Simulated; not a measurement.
# The cost of calculations on GeHBrF

GeHBrF has 4 atoms, and is taken here with a charge of +1 and with spin multiplicity 1. A run at the CCSD(T)/def2-TZVPP level (141 basis functions) finished in 57 s, on 2 threads of an Arm Neoverse V1.

Neighbour distances: Br–F 1.84 Å, Ge–F 2.05 Å, Ge–H 1.59 Å. Single points, computed with an electronic-structure code. Settings: def2-TZVPP (141 functions). Each one ran with 2 threads of an Arm Neoverse V1.

| Method | Energy (hartree) | Correlation energy (hartree) | HOMO–LUMO gap (eV) | Wall time | Notes |
| --- | --- | --- | --- | --- | --- |
| PBE-D4 | −4750.47005 | – | – | 2.1 s |  |
| r²SCAN-D4 | −4751.18024 | – | – | 4.6 s |  |
| B3LYP-D4 | −4751.34084 | – | – | 3.9 s |  |
| PBE0-D4 | −4750.59822 | – | 3.79 | 3.6 s |  |
| ωB97M-V | −4750.97736 | – | – | 12 s |  |
| CCSD(T) | −4748.25483 | −0.77495 | – | 57 s | 19 frozen orbitals |

At the same numerical settings on the same kind of machine, r²SCAN-D4 took about 2.2 times as long as PBE-D4, ωB97M-V about 5.8 times and CCSD(T) about 28 times.

The CCSD(T) run was launched with `dft run in.yaml --threads 2 --pin off --events-out ev --progress --plain --max-ram 4352MiB`.

Times are wall-clock times, each measured once on a shared host, where other jobs can slow it. The program was a development build of December 2026, and later builds may differ in speed. Unless noted, its times include a search for a lower state from other starts. The results hold for the settings shown, and need not be converged.
